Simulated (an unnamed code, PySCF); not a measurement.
# The cost of calculations on C4H9F

C4H9F (SMILES CC(C)(C)F) has 14 atoms, and is taken here as neutral and with spin multiplicity 1. A run at the CCSD(T)/def2-TZVPP level (281 basis functions) took 3.0 min in the unnamed code, on 4 threads of an AMD EPYC 7B13 (Zen 3).

Neighbour distances: C–F 1.41 Å, C–C 1.51 Å, C–H 1.09 Å. Single points, computed with the unnamed code. Hardware for each run: 4 threads of an AMD EPYC 7B13 (Zen 3).

| Method | Basis | Energy (hartree) | Correlation energy (hartree) | HOMO–LUMO gap (eV) | Dipole (D) | Wall time | Notes |
| --- | --- | --- | --- | --- | --- | --- | --- |
| LDA | def2-TZVPP (281 functions) | −255.66069 | – | 7.75 | – | 1.3 s |  |
| revPBE-D4 | def2-TZVPP (281 functions) | −257.74635 | – | 7.79 | – | 1.9 s |  |
| B97M-V | def2-TZVPP (281 functions) | −257.77385 | – | 8.43 | – | 7.0 s |  |
| r²SCAN-D4 | def2-TZVPP (281 functions) | −257.66436 | – | 8.90 | 1.85 | 3.7 s | also forces |
| HSE06-D4 | def2-TZVPP (281 functions) | −257.50330 | – | 9.41 | – | 2.8 s |  |
| PBE0-D4 | def2-TZVPP (281 functions) | −257.51822 | – | 10.18 | – | 2.5 s |  |
| r²SCANh-D4 | def2-TZVPP (281 functions) | −257.65417 | – | 9.73 | – | 4.1 s |  |
| PBE-QIDH | def2-TZVPP (281 functions) | −257.48051 | – | – | – | 5.5 s | 5 frozen orbitals |
| MP2 | def2-QZVPP (555 functions) | −257.30209 | −1.02382 | – | – | 26 s | 5 frozen orbitals |
| RPA@PBE | def2-TZVPP (281 functions) | −257.78248 | −1.56707 | – | – | 5.0 s | 5 frozen orbitals |
| CCSD(T) | def2-TZVPP (281 functions) | −257.30443 | −1.03798 | – | – | 3.0 min | 5 frozen orbitals |

At the same numerical settings on the same kind of machine, PBE-QIDH/def2-TZVPP took about 4.2 times as long as LDA/def2-TZVPP, RPA@PBE/def2-TZVPP about 3.9 times and CCSD(T)/def2-TZVPP about 140 times. No ratio to LDA/def2-TZVPP is drawn for r²SCAN-D4/def2-TZVPP or MP2/def2-QZVPP, since the runs differ in settings.

Another geometry was used too. Neighbour distances: C–F 1.40 Å, C–C 1.52 Å, C–H 1.10 Å. NMR calculations, run with PySCF 2.14.0 (with in-house routines). Settings: pcSseg-1 (130 functions); density fitting. Hardware for each run: 1 thread of an AMD EPYC 9R14 (Zen 4).

| Method | Mean C shielding (ppm) | Mean H shielding (ppm) | HOMO–LUMO gap (eV) |
| --- | --- | --- | --- |
| PBE | 133.8 | 29.90 | 7.94 |
| PBE0 | 139.6 | 29.99 | 10.42 |

The CCSD(T)/def2-TZVPP run was launched with `dft run in.yaml --threads 4 --pin off --events-out ev --progress --plain --max-ram 10444MiB`.

Each time is the wall time of a single run on a host shared with other jobs, which makes it rough. The unnamed code was a development build of December 2026, and later builds may differ in speed. Unless noted, its times include a search for a lower state from other starts. The results hold for the settings shown, and need not be converged.
